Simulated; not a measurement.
# CH6MoN2O2 at 3 levels of theory: results, times and hardware

CH6MoN2O2 has 12 atoms, and is taken here as neutral and with spin multiplicity 1. A run at the CCSD(T)/def2-SVP level (131 basis functions) finished in 64 s, on 2 threads of an Arm Neoverse V2. Every run below took under five minutes.

Neighbour distances include: Mo–O 1.67 to 1.87 Å, Mo–N 1.91 to 1.98 Å, N–O 1.42 Å, C–N 1.45 Å. Single points, computed with an electronic-structure code. Settings: core potential. Each one ran with 2 threads of an Arm Neoverse V2.

| Method | Basis | Energy (hartree) | Correlation energy (hartree) | Wall time | Notes |
| --- | --- | --- | --- | --- | --- |
| MP2 | def2-TZVPP (295 functions) | −369.27383 | −1.70711 | 14 s | 5 frozen orbitals |
| CCSD(T) | def2-SVP (131 functions) | −368.52192 | −1.36031 | 64 s | 5 frozen orbitals |

No ratio is drawn from the two times, since the runs differ in settings.

Another geometry was used too. Neighbour distances include: Mo–O 1.64 to 1.77 Å, Mo–N 1.90 to 1.93 Å, N–O 1.40 Å, C–N 1.44 Å. Single point, computed with an electronic-structure code. Settings: def2-SVP (131 functions); no search from other starts; core potential. r²SCAN-D4 took 3.6 s on 2 threads of an Arm Neoverse V2. Result: energy −369.52785 hartree, HOMO–LUMO gap 2.52 eV.

The CCSD(T)/def2-SVP run was launched with `dft run input.yaml --threads 2 --pin off --max-ram 6090MiB --events-out events.jsonl --progress --plain --runs-dir runs`.

Times are wall-clock times, each measured once on a host shared with other jobs, which makes it rough. The program was a development build of December 2026, and later builds may differ in speed. Unless noted, its times include a search for a lower state from other starts. The results hold for the settings shown, and need not be converged.
